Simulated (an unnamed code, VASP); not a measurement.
# Timings for Ga2SbAs: PBE, HSE06 and more

The system is a crystal of composition Ga2SbAs. A run at the HSE06 level (8 atoms, 4×4×2 k mesh) needed 2.8 min in the unnamed code, on one NVIDIA H100 GPU and 2 threads of an AMD EPYC 7R13 (Zen 3).

Cell: 8 atoms, space group Cm, edges of 7.216, 7.216 and 7.228 Å, angles of 99.7°, 99.7° and 33.7°, 25.67 Å³ per atom. Single points with forces, stress and bands on a path, run with the unnamed code. Settings: no spin polarisation.
- PBE (plane waves to 420 eV with PAW; 6×6×4 mesh): 47 s on 2 threads of an AMD EPYC 7R13 (Zen 3); no gap, pressure 2.3 GPa, largest force 0.036 eV/Å
- r²SCAN (plane waves to 500 eV with PAW; 6×6×4 mesh): 54 s on 2 threads of an AMD EPYC 7R13 (Zen 3); gap 0.41 eV, pressure 0.0 GPa, largest force 0.003 eV/Å
- HSE06 (plane waves to 420 eV with PAW; 4×4×2 mesh; also fields on a grid): 2.8 min on one NVIDIA H100 GPU and 2 threads of an AMD EPYC 7R13 (Zen 3); gap 0.79 eV, pressure 0.3 GPa, largest force 0.060 eV/Å

No ratio to PBE is drawn for r²SCAN or HSE06, since the runs differ in hardware or settings.

Starting cell: 8 atoms, space group Cm, edges of 7.316, 7.316 and 7.328 Å, angles of 99.7°, 99.7° and 33.6°, 26.74 Å³ per atom. Relaxation of cell and atoms, computed with VASP 6.6.1. Settings: plane waves to 550 eV with PAW (As, Ga_d, Sb); a 6×6×4 k mesh; no spin polarisation; r²SCAN. Result: relaxed volume 25.70 Å³/atom, gap 0.38 eV.

r²SCAN includes a first relaxation with PBE.

Each step of the r²SCAN (VASP) run was launched with `mpirun -np 1 vasp_std > vasp.out`.

Times are wall-clock times, each measured once on a shared host, where other jobs can slow it. Other jobs may have used the GPU too. The unnamed code was a development build of December 2026, and later builds may differ in speed. Gaps are read on the k mesh, which can miss the band edges. Results belong to these settings; their convergence is not shown here.
